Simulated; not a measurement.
# Timings for C10H12HfO2: PBE and PBE0

C10H12HfO2 has 25 atoms, and is taken here as neutral and with spin multiplicity 1. A geometry optimisation at the PBE0-D4/def2-TZVP level (484 basis functions) finished in 48 s, on one NVIDIA H100 GPU and 11 threads of an AMD EPYC 7R13 (Zen 3).

Neighbour distances at the start include: Hf–O 1.89 Å, Hf–C 2.47 to 2.53 Å, C–C 1.41 to 1.42 Å, Hf–H 2.42 Å. Geometry optimisation, run with an electronic-structure code. Settings: def2-TZVP (484 functions); core potential. PBE0-D4 took 48 s on one NVIDIA H100 GPU and 11 threads of an AMD EPYC 7R13 (Zen 3). Result: energy −586.52490 hartree, dipole 1.00 D.

Neighbour distances at the start include: Hf–O 1.89 Å, Hf–C 2.47 to 2.53 Å, C–C 1.41 to 1.42 Å, Hf–H 2.42 Å. Geometry optimisation, computed with an electronic-structure code. Settings: def2-SVP (260 functions); no search from other starts; core potential. PBE-D4 took 17 s on 4 threads of an AMD EPYC 9R45 (Zen 5). Result: energy −585.91613 hartree, HOMO–LUMO gap 4.49 eV, dipole 0.51 D.

The PBE0-D4/def2-TZVP run was launched with `dft run in.yaml --threads 11 --pin off --events-out ev --progress --plain --max-ram 174080MiB --backend cuda --devices 0, --max-vram 75GiB`.

Times are wall-clock times, each measured once on a host shared with other jobs, which makes it rough. The program was a development build of December 2026, and later builds may differ in speed. Unless noted, its times include a search for a lower state from other starts. The results hold for the settings shown, and need not be converged.
